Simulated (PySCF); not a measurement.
The cost of calculations on C7H11N

C7H11N (SMILES [H]N=C1CCC(C=C)C1) has 19 atoms, and is taken here as neutral and with spin multiplicity 1. A TDDFT calculation at the PBE0/def2-SVPD level (248 basis functions) took 1.8 min in PySCF, on 1 thread of an Arm Neoverse N1. Every run below took under five minutes.

Neighbour distances: C–N 1.25 Å, C–C 1.32 to 1.54 Å, N–H 1.02 Å, C–H 1.08 to 1.10 Å. TDDFT calculations with polarisability, run with PySCF 2.14.0 (with in-house routines). Settings: density fitting. Each one ran with 1 thread of an Arm Neoverse N1.

Method  Basis                      Lowest singlet excitation (eV)  HOMO–LUMO gap (eV)  Wall time  Notes
KT2     6-31G* (134 functions)     5.05                            4.76                42 s       1 singlet and 5 triplets; Tamm–Dancoff
PBE0    def2-SVPD (248 functions)  5.11                            7.00                1.8 min    6 singlets and 2 triplets; also fields on a grid

No ratio is drawn from the two times, since the runs differ in settings.

Each time is the wall time of a single run on a shared host, where other jobs can slow it. Results belong to these settings; their convergence is not shown here.
